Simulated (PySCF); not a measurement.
# How long does PBE0 take for C6H6O2?

C6H6O2 (SMILES CC(=O)C#CC(C)=O) has 14 atoms, and is taken here as neutral and with spin multiplicity 1. An NMR calculation at the PBE0/pcSseg-1 level (166 basis functions) finished in 19 s in PySCF, on 1 thread of an Arm Neoverse V1. Every run below took under a minute.

Neighbour distances: C–O 1.20 Å, C–C 1.21 to 1.51 Å, C–H 1.09 Å. NMR calculations with field gradients, run with PySCF 2.14.0 (with in-house routines). Settings: pcSseg-1 (166 functions); density fitting. Each one ran with 1 thread of an Arm Neoverse V1.
- BP86 (also a triplet excitation): 31 s; mean C shielding 78.2 ppm, mean H shielding 29.30 ppm, HOMO–LUMO gap 3.24 eV
- PBE0: 19 s; mean C shielding 82.0 ppm, mean H shielding 29.30 ppm, HOMO–LUMO gap 5.88 eV

No cost ratio is given, since the runs differ in settings.

Each time is the wall time of a single run on a shared host, where other jobs can slow it. Results belong to these settings; their convergence is not shown here.
